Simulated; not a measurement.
# LaTa2GeN3 at 2 levels of theory: results, times and hardware

The system is a crystal of composition LaTa2GeN3. A run at the r²SCAN level (7 atoms, 12×12×12 k mesh) needed 1.8 min, on 1 thread of an Intel Xeon 6975P-C (Granite Rapids). Every run below took under five minutes.

Starting cell: 7 atoms, space group R3m, edges of 12.864 Å, angles of 14.1°, 15.79 Å³ per atom. Relaxation of cell and atoms, computed with an electronic-structure code. Settings: plane waves to 420 eV with PAW; a 6×6×6 k mesh; no spin polarisation. PBE took 47 s on 1 thread of an Intel Xeon 6975P-C (Granite Rapids). Result: relaxed volume 15.96 Å³/atom, no gap.

Another cell: 7 atoms, space group R3m, edges of 12.669 Å, angles of 14.5°, 15.84 Å³ per atom. Single point with forces and stress, computed with an electronic-structure code. Settings: plane waves to 500 eV with PAW; a 12×12×12 k mesh; no spin polarisation. r²SCAN took 1.8 min on 1 thread of an Intel Xeon 6975P-C (Granite Rapids). Result: no gap, pressure −2.5 GPa, largest force 0.408 eV/Å.

The r²SCAN run was launched with `dft run input.yaml --threads 1 --pin off --max-ram 2560MiB --backend cpu --events-out ev --progress --plain --runs-dir out`.

Each time is the wall time of a single run on a shared host, where other jobs can slow it. The program was a development build of December 2026, and later builds may differ in speed. Results belong to these settings; their convergence is not shown here.
